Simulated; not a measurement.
# What r²SCAN and CCSD(T) cost for GaPNHO

GaPNHO (SMILES OP=[N][Ga]) has 5 atoms, and is taken here as neutral and with spin multiplicity 1. A run at the CCSD(T)/def2-TZVP level (153 basis functions) needed 36 s, on 2 threads of an Arm Neoverse V1. Every run below took under a minute.

Neighbour distances: Ga–N 1.89 Å, P–O 1.65 Å, P–N 1.54 Å, O–H 0.96 Å. Single points, run with an electronic-structure code. Hardware for each run: 2 threads of an Arm Neoverse V1.

| Method | Basis | Energy (hartree) | Wall time | Notes |
| --- | --- | --- | --- | --- |
| r²SCAN-D4 | def2-SVP (83 functions) | −2396.25833 | 1.5 s | no search from other starts |
| HF | STO-3G (38 functions) | −2365.88385 | 0.77 s |  |

No cost ratio is given, since the runs differ in settings.

Another geometry was used too. Neighbour distances: Ga–N 1.87 Å, P–O 1.64 Å, P–N 1.54 Å, O–H 0.97 Å. Single point, run with an electronic-structure code. Settings: def2-TZVP (153 functions). CCSD(T) (16 frozen orbitals) took 36 s on 2 threads of an Arm Neoverse V1. Result: energy −2394.81123 hartree, correlation energy −0.81840 hartree.

The CCSD(T)/def2-TZVP run was launched with `dft run input.yaml --threads 2 --pin off --max-ram 4350MiB --events-out events.jsonl --progress --plain --runs-dir runs`.

Times are wall-clock times, each measured once on a host shared with other jobs, which makes it rough. The program was a development build of December 2026, and later builds may differ in speed. Unless noted, its times include a search for a lower state from other starts. The results hold for the settings shown, and need not be converged.
